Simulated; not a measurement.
# Timings for B4N3: PBE and r²SCAN

The system is a crystal of composition B4N3. A run at the r²SCAN level (7 atoms, 8×8×8 k mesh) finished in 14 s, on 1 thread of an Intel Xeon at 2.5 GHz (Skylake/Cascade Lake).

Cell: 7 atoms, space group P-43m, edges of 3.606 Å, angles of 90°, 6.70 Å³ per atom. Single points with forces and stress, computed with an electronic-structure code. Settings: no spin polarisation. Each one ran with 1 thread of an Intel Xeon at 2.5 GHz (Skylake/Cascade Lake).

| Method | Basis | k mesh | Gap (eV) | Pressure (GPa) | Largest force (eV/Å) | Wall time |
| --- | --- | --- | --- | --- | --- | --- |
| PBE | PAW, 420 eV | 6×6×6 | none | 0.0 | 0.013 | 3.4 s |
| r²SCAN | PAW, 500 eV | 8×8×8 | none | −3.1 | 0.019 | 14 s |

No cost ratio is given, since the runs differ in settings.

The r²SCAN run was launched with `dft run input.yaml --threads 1 --pin off --max-ram 2560MiB --backend cpu --events-out ev --progress --plain --runs-dir out`.

Times are wall-clock times, each measured once on a shared host, where other jobs can slow it. The times of the program are those of a development build of December 2026. The results hold for the settings shown, and need not be converged.
